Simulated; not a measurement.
Timings for C3H2Al: r²SCAN, CCSD(T) and more

C3H2Al (SMILES [CH]1=[C]2[CH-][Al]12) has 6 atoms, and is taken here with a charge of −1 and with spin multiplicity 1. A run at the CCSD(T)/def2-SVPD level (100 basis functions) took 8.4 s, on 1 thread of an Arm Neoverse V1. Every run below took under ten seconds.

Neighbour distances: Al–C 2.07 to 2.09 Å, C–C 1.33 Å, C–H 1.09 Å. Single points, computed with an electronic-structure code. Each run used 1 thread of an Arm Neoverse V1.

Method   Basis                        Energy (hartree)  Correlation energy (hartree)  Wall time  Notes
MP2      def2-TZVPPD (193 functions)  −357.18110        −0.56252                      6.6 s      8 frozen orbitals
CCSD(T)  def2-SVPD (100 functions)    −356.94024        −0.53216                      8.4 s      8 frozen orbitals

No ratio is drawn from the two times, since the runs differ in settings.

Another geometry was used too. Neighbour distances: Al–C 2.05 to 2.16 Å, C–C 1.34 Å, C–H 1.10 Å. Single point, run with an electronic-structure code. Settings: def2-SVPD (100 functions); no search from other starts. r²SCAN-D4 took 3.0 s on 1 thread of an Arm Neoverse V1. Result: energy −357.61418 hartree.

The CCSD(T)/def2-SVPD run was launched with:
    dft run input.yaml --threads 1 --pin off --max-ram 2610MiB --events-out events.jsonl --progress --plain --runs-dir runs

Times are wall-clock times, each measured once on a host shared with other jobs, which makes it rough. The times of the program are those of a development build of December 2026. Unless noted, its times include a search for a lower state from other starts. Results belong to these settings; their convergence is not shown here.
